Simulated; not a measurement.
# How long does HSE06 take for LiAl47N47?

The system is a supercell of composition LiAl47N47. A run at the HSE06 level (95 atoms, 1×1×1 shifted k mesh) took 79 s, on one NVIDIA H100 GPU and 4 threads of an AMD EPYC 7R13 (Zen 3), building on an earlier run. Every run below took under five minutes.

Cell: 95 atoms, edges of 10.843, 10.843 and 10.036 Å, angles of 90°, 90° and 120°, 10.76 Å³ per atom. Single points with forces, computed with an electronic-structure code. Settings: spin-polarised; total moment held. Each one ran with one NVIDIA H100 GPU and 4 threads of an AMD EPYC 7R13 (Zen 3).

| Method | Basis | k mesh | Gap (eV) | Largest force (eV/Å) | Net moment (μB) | Wall time | Notes |
| --- | --- | --- | --- | --- | --- | --- | --- |
| PBE | PAW, 420 eV | 2×2×2 shifted | 1.09 | 0.025 | 1.00 | 31 s | started from an earlier run; also populations, field gradients and analysis of states |
| r²SCAN | PAW, 500 eV | 1×1×1 shifted | 1.60 | 0.193 | 1.00 | 7.7 s |  |
| HSE06 | PAW, 420 eV | 1×1×1 shifted | 2.01 | 0.298 | 1.00 | 79 s | started from an earlier run; also populations, field gradients and analysis of states |

No ratio to PBE is drawn for r²SCAN or HSE06, since the runs differ in settings.

Times are wall-clock times, each measured once on a shared host, where other jobs can slow it. Other jobs may have used the GPU too. The times of the program are those of a development build of December 2026. With spin, its times can include a search for a lower state. Gaps lie between the cell's highest filled and lowest empty level on the k mesh. The results hold for the settings shown, and need not be converged.
